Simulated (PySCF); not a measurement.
# The cost of calculations on B3NH5Cl

B3NH5Cl (SMILES BB(Cl)BN) has 10 atoms, and is taken here as neutral and with spin multiplicity 1. An NMR calculation at the B3LYP/pcSseg-2 level (257 basis functions) finished in 27 s in PySCF, on 1 thread of an Arm Neoverse V1.

Neighbour distances include: B–Cl 1.78 Å, B–N 1.39 Å, B–B 1.66 to 1.70 Å, N–H 1.01 Å. NMR calculations, computed with PySCF 2.14.0 (with in-house routines). Settings: pcSseg-2 (257 functions); density fitting.
- LDA: 29 s on 1 thread of an Arm Neoverse V1; mean H shielding 23.74 ppm, HOMO–LUMO gap 2.85 eV
- PBE: 35 s on 1 thread of an Arm Neoverse V1; mean H shielding 24.50 ppm, HOMO–LUMO gap 3.06 eV
- B3LYP: 27 s on 1 thread of an Arm Neoverse V1; mean H shielding 25.03 ppm, HOMO–LUMO gap 4.91 eV
- PBE0: 37 s on 1 thread of an Arm Neoverse N1; mean H shielding 24.73 ppm, HOMO–LUMO gap 5.30 eV

No ratio to PBE is drawn for B3LYP or PBE0, because of different hardware or possibly different loads on the hosts.

Times are wall-clock times, each measured once on a host shared with other jobs, which makes it rough. The results hold for the settings shown, and need not be converged.
